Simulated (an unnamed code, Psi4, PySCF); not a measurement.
CH3FZn at 17 levels of theory: results, times and hardware

CH3FZn (SMILES [CH3][Zn][F]) has 6 atoms, and is taken here as neutral and with spin multiplicity 1. A run at the CCSD(T)/def2-TZVPP level (168 basis functions) finished in 6.5 s in the unnamed code, on 4 threads of an Intel Xeon 6975P-C (Granite Rapids).

Neighbour distances: Zn–F 1.75 Å, Zn–C 1.91 Å, C–H 1.09 Å. Single points, run with the unnamed code. Each one ran with 4 threads of an Intel Xeon 6975P-C (Granite Rapids).

Method        Basis                       Energy (hartree)  Correlation energy (hartree)  HOMO–LUMO gap (eV)  Dipole (D)  Wall time  Notes
LDA           def2-TZVPP (168 functions)  −1915.33325       –                             6.34                –           0.45 s
BLYP-D4       def2-TZVPP (168 functions)  −1919.31009       –                             6.15                –           0.65 s
B97M-V        def2-TZVPP (168 functions)  −1918.85280       –                             6.51                –           2.0 s
r²SCAN-D4     def2-TZVPP (168 functions)  −1919.16625       –                             6.86                2.80        1.4 s      also forces
CAM-B3LYP-D4  def2-TZVPP (168 functions)  −1919.31624       –                             10.47               –           1.1 s
HSE06-D4      def2-TZVPP (168 functions)  −1918.84302       –                             7.50                –           1.0 s
PBE0-D4       def2-TZVPP (168 functions)  −1918.85142       –                             8.27                –           0.75 s
PBE-QIDH      def2-TZVPP (168 functions)  −1918.58666       –                             –                   –           1.6 s      11 frozen orbitals
MP2           def2-QZVPP (304 functions)  −1918.01310       −1.02035                      –                   –           4.8 s      11 frozen orbitals
RPA@PBE       def2-TZVPP (168 functions)  −1918.20757       −1.32735                      –                   –           1.4 s      11 frozen orbitals
CCSD(T)       def2-TZVPP (168 functions)  −1917.88404       −0.94099                      –                   –           6.5 s      11 frozen orbitals

On like hardware and at like settings, PBE-QIDH/def2-TZVPP took about 0.84 times as long as B97M-V/def2-TZVPP, RPA@PBE/def2-TZVPP about 0.74 times and CCSD(T)/def2-TZVPP about 3.3 times. A ratio under one can come from fewer iterations or a quieter host. No ratio to B97M-V/def2-TZVPP is drawn for PBE0-D4/def2-TZVPP or MP2/def2-QZVPP, because of different settings or a very short run.

Neighbour distances: Zn–F 1.75 Å, Zn–C 1.91 Å, C–H 1.09 Å. Single points, run with PySCF 2.14.0. Settings: def2-TZVPP (168 functions). Each one ran with 1 thread of an Arm Neoverse V2.

Method     Energy (hartree)  Correlation energy (hartree)  HOMO–LUMO gap (eV)  Dipole (D)  Notes
PBE-D4     −1918.82979       –                             6.28                2.76
r²SCAN-D4  −1919.16625       –                             6.87                2.80
M06-2X     −1919.16122       –                             9.86                2.83
B2PLYP     −1918.97498       –                             –                   –           7 frozen orbitals
MP2        −1918.22035       −1.27730                      –                   –           7 frozen orbitals

No ratio to PBE-D4 is drawn for the higher levels, since the runs differ in settings.

Another geometry was used too. Neighbour distances: Zn–F 1.72 Å, Zn–C 1.99 Å, C–H 1.08 Å. Single points, computed with Psi4 1.11. Settings: def2-SVPD (101 functions). Hardware for each run: 1 thread of an Intel Xeon 6975P-C (Granite Rapids).

Method      Energy (hartree)  Correlation energy (hartree)  HOMO–LUMO gap (eV)  Dipole (D)  Notes
ωB97X-V     −1918.62334       –                             12.12               2.48
DSD-PBEP86  −1917.87705       –                             –                   –           7 frozen orbitals; density fitting for correlation
MP3         −1917.25764       −0.71196                      –                   –           7 frozen orbitals

No ratio to ωB97X-V is drawn for DSD-PBEP86 or MP3, since the runs differ in settings.

The CCSD(T)/def2-TZVPP run was launched with:
    dft run in.yaml --threads 4 --pin off --events-out ev --progress --plain --max-ram 10444MiB

Times are wall-clock times, each measured once on a host shared with other jobs, which makes it rough. The unnamed code was a development build of December 2026, and later builds may differ in speed. Unless noted, its times include a search for a lower state from other starts. The results hold for the settings shown, and need not be converged.
